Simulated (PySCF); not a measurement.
[The picture that belongs here is missing.]

C3H6, SMILES `C1CC1`. Three fields in the plane of C1, C2, H4 and H6. (a): solid blue lines positive, dashed red lines negative. (c): green positive, pink negative.

Level of theory: B3LYP/def2-SVPD (PySCF), at a geometry from GFN2-xTB.

Cartesian coordinates (Å):

```
C1      -0.6445   -0.5755    0.0000
C2      -0.1761    0.8459   -0.0001
C3       0.8206   -0.2705    0.0001
H4      -1.0859   -0.9690   -0.9031
H5      -1.0859   -0.9692    0.9028
H6      -0.2963    1.4250   -0.9029
H7      -0.2969    1.4247    0.9030
H8       1.3824   -0.4554    0.9029
H9       1.3822   -0.4558   -0.9030
```

### The panels show, in some order, the electron localisation function (ELF), negative Laplacian of the density, −∇²ρ and deformation density. Which is which?

(a) is the negative Laplacian of the density, −∇²ρ: shells alternate in sign around each nucleus and valence concentrations outline bonds and lone pairs. (b) is the electron localisation function (ELF): it runs from 0 to 1 and is close to 1 over wide basins such as those of hydrogen atoms and lone pairs. (c) is the deformation density: it is positive in the bonds and lone pairs and negative behind and around the atoms.

The PySCF run behind this (9 atoms in its input) took 7.1 s on one thread of Arm Neoverse V1. The host was shared with other jobs.
